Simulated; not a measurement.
# La3YO6 at 3 levels of theory: results, times and hardware

The system is a crystal of composition La3YO6. A run at the r²SCAN level (10 atoms, 6×6×2 k mesh) needed 3.2 min, on 1 thread of an Intel Xeon Platinum 8488C (Sapphire Rapids). Every run below took under five minutes.

Cell: 10 atoms, space group P3m1, edges of 3.880, 3.880 and 12.227 Å, angles of 90°, 90° and 120°, 15.94 Å³ per atom. Single points, run with an electronic-structure code. Settings: a 6×6×2 k mesh; no spin polarisation. Hardware for each run: 1 thread of an Intel Xeon Platinum 8488C (Sapphire Rapids).
- PBE (plane waves to 420 eV with PAW; started from an earlier run; also analysis of states): 24 s; gap 3.90 eV
- PBEsol (plane waves to 420 eV with PAW; also forces, stress, bands on a path, DOS, Bader charges, populations and fields on a grid): 2.8 min; gap 3.84 eV, pressure −4.9 GPa, largest force 0.133 eV/Å
- r²SCAN (plane waves to 500 eV with PAW; also forces, stress, bands on a path, DOS, Bader charges, populations and fields on a grid): 3.2 min; gap 4.34 eV, pressure −1.6 GPa, largest force 0.049 eV/Å

No ratio to PBE is drawn for r²SCAN, since the runs differ in settings.

The r²SCAN run was launched with `dft run input.yaml --threads 1 --pin off --max-ram 2560MiB --backend cpu --events-out ev --progress --plain --runs-dir out`.

Each time is the wall time of a single run on a host shared with other jobs, which makes it rough. The program was a development build of December 2026, and later builds may differ in speed. Gaps are read on the k mesh, which can miss the band edges. Results belong to these settings; their convergence is not shown here.
